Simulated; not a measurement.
# TaNb3Si2: results and run times by method

The system is a crystal of composition TaNb3Si2. A relaxation of cell and atoms at the r²SCAN level (12 atoms, 8×6×6 k mesh) took 6.8 min, on 2 threads of an Arm Neoverse V2. Every run below took under ten minutes.

Starting cell: 12 atoms, space group Pma2, edges of 5.096, 6.182 and 6.182 Å, angles of 90°, 16.23 Å³ per atom. Relaxation of cell and atoms, computed with an electronic-structure code. Settings: plane waves to 500 eV with PAW; an 8×6×6 k mesh; no spin polarisation. r²SCAN took 6.8 min on 2 threads of an Arm Neoverse V2. Result: relaxed volume 16.23 Å³/atom, no gap.

Starting cell: 12 atoms, space group Pma2, edges of 5.084, 6.135 and 6.135 Å, angles of 90°, 15.95 Å³ per atom. Relaxation of cell and atoms, computed with an electronic-structure code. Settings: plane waves to 420 eV with PAW; an 8×6×6 k mesh; no spin polarisation. PBEsol took 4.5 min on 2 threads of an Arm Neoverse V2. Result: relaxed volume 15.95 Å³/atom, no gap.

The r²SCAN run was launched with `dft run input.yaml --threads 2 --pin off --max-ram 5120MiB --backend cpu --events-out ev --progress --plain --runs-dir out`.

Times are wall-clock times, each measured once on a shared host, where other jobs can slow it. The program was a development build of December 2026, and later builds may differ in speed. Results belong to these settings; their convergence is not shown here.
